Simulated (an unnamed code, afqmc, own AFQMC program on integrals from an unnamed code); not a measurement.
# How long does CCSD(T) take for C2H4BrSi?

C2H4BrSi (SMILES C=C[SiH]Br) has 8 atoms, and is taken here as neutral and with spin multiplicity 2. A run at the CCSD(T)/def2-TZVPP level (208 basis functions) took 84 s in the unnamed code, on 4 threads of an Intel Xeon 6975P-C (Granite Rapids).

Neighbour distances include: Si–Br 2.22 Å, Si–C 1.84 Å, C–C 1.33 Å, Si–H 1.49 Å. Single points, run with the unnamed code. Settings: unrestricted. Each one ran with 4 threads of an Intel Xeon 6975P-C (Granite Rapids).

| Method | Basis | Energy (hartree) | Correlation energy (hartree) | Dipole (D) | Wall time | Notes |
| --- | --- | --- | --- | --- | --- | --- |
| BLYP-D4 | def2-TZVPP (208 functions) | −2942.28568 | – | – | 1.5 s |  |
| revPBE-D4 | def2-TZVPP (208 functions) | −2942.00291 | – | – | 1.4 s |  |
| B97M-V | def2-TZVPP (208 functions) | −2941.74992 | – | – | 6.5 s |  |
| r²SCAN-D4 | def2-TZVPP (208 functions) | −2942.19886 | – | 1.62 | 3.2 s | also forces |
| HSE06-D4 | def2-TZVPP (208 functions) | −2941.76656 | – | – | 2.9 s |  |
| PBE0-D4 | def2-TZVPP (208 functions) | −2941.77368 | – | – | 2.7 s |  |
| ωB97X-V | def2-TZVPP (208 functions) | −2941.97452 | – | – | 6.0 s |  |
| B2PLYP | def2-TZVPP (208 functions) | −2941.70597 | – | – | 3.7 s | 16 frozen orbitals |
| MP2 | def2-QZVPP (393 functions) | −2940.54440 | −1.03353 | – | 26 s | 16 frozen orbitals |
| RPA@PBE | def2-TZVPP (208 functions) | −2940.53749 | −1.14348 | – | 3.6 s | 16 frozen orbitals |
| CCSD(T) | def2-TZVPP (208 functions) | −2940.20848 | −0.75926 | – | 84 s | 16 frozen orbitals |

No ratio to BLYP-D4/def2-TZVPP is drawn for the higher levels, because of different settings or searches for a lower state.

Another geometry was used too. Neighbour distances include: Si–Br 2.23 Å, Si–C 1.85 Å, C–C 1.34 Å, Si–H 1.50 Å. Single points, computed with the unnamed code. Settings: unrestricted. Each run used one NVIDIA H100 GPU and 1 thread of an AMD EPYC 7R13 (Zen 3).

| Method | Basis | Energy (hartree) | Correlation energy (hartree) | Wall time | Notes |
| --- | --- | --- | --- | --- | --- |
| PBE | def2-TZVP (171 functions) | −2941.63854 | – | 3.7 s |  |
| r²SCAN | def2-TZVP (171 functions) | −2942.19454 | – | 4.8 s |  |
| PBE0 | def2-TZVP (171 functions) | −2941.76513 | – | 5.0 s |  |
| B2PLYP | def2-TZVP (171 functions) | −2941.66519 | – | 7.0 s | 21 frozen orbitals |
| CCSD(T) | def2-TZVPP (208 functions) | −2940.10061 | −0.65204 | 11 s | 21 frozen orbitals |

No ratio to PBE/def2-TZVP is drawn for the higher levels, because of different settings or searches for a lower state.

The geometry is the same as just above. Single point, run with afqmc (an in-house AFQMC program). Settings: def2-SVP (98 functions); unrestricted; 23 correlated electrons; integrals made beforehand; AFQMC/CISD (phaseless, with the CISD trial state; statistical error 0.28 millihartree) on one NVIDIA H100 GPU and 2 threads of an AMD EPYC 7R13 (Zen 3). Result: energy −2939.46698 hartree.

The CCSD(T)/def2-TZVPP (CPU) run was launched with `dft run in.yaml --threads 4 --pin off --events-out ev --progress --plain --max-ram 10444MiB`.

Times are wall-clock times, each measured once on a shared host, where other jobs can slow it. Other jobs may have used the GPU too. The times of the unnamed code are those of a development build of December 2026. Unless noted, its times include a search for a lower state from other starts. The results hold for the settings shown, and need not be converged.
